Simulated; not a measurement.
# C20H16MnN4 at 5 levels of theory: results, times and hardware

C20H16MnN4 has 41 atoms, and is taken here with a charge of +3 and with spin multiplicity 5, which need not be its ground state. A run at the B2PLYP/def2-TZVP level (885 basis functions) needed 33 s, on one NVIDIA H100 GPU and 2 threads of an AMD EPYC 7R13 (Zen 3), building on an earlier run.

Neighbour distances: Mn–N 2.10 Å, C–N 1.35 to 1.36 Å, C–C 1.39 to 1.48 Å, C–H 1.09 to 1.10 Å. Single points, computed with an electronic-structure code. Settings: def2-TZVP (885 functions); unrestricted; no search from other starts; density fitting. Each run used one NVIDIA H100 GPU and 2 threads of an AMD EPYC 7R13 (Zen 3).

| Method | Energy (hartree) | Wall time | Notes |
| --- | --- | --- | --- |
| PBE-D4 | −2139.83619 | 21 s | started from an earlier run |
| r²SCAN-D4 | −2140.69512 | 50 s | started from an earlier run |
| BHLYP-D4 | −2140.67820 | 19 s | started from an earlier run |
| PBE0-D4 | −2139.90194 | 22 s |  |
| B2PLYP | −2140.18876 | 33 s | 29 frozen orbitals; started from an earlier run |

No ratio to PBE-D4 is drawn for the higher levels, because of different settings or a start from an earlier run. ⟨S²⟩ of the unrestricted determinant reaches 7.06, against 6.00 for a pure spin state.

The B2PLYP run was launched with `dft run in.yaml --threads 2 --pin off --events-out ev --progress --plain --max-ram 22528MiB --backend cuda --devices 0, --max-vram 18GiB`.

Each time is the wall time of a single run on a host shared with other jobs, which makes it rough. Other jobs may have used the GPU too. The program was a development build of December 2026, and later builds may differ in speed. Results belong to these settings; their convergence is not shown here.
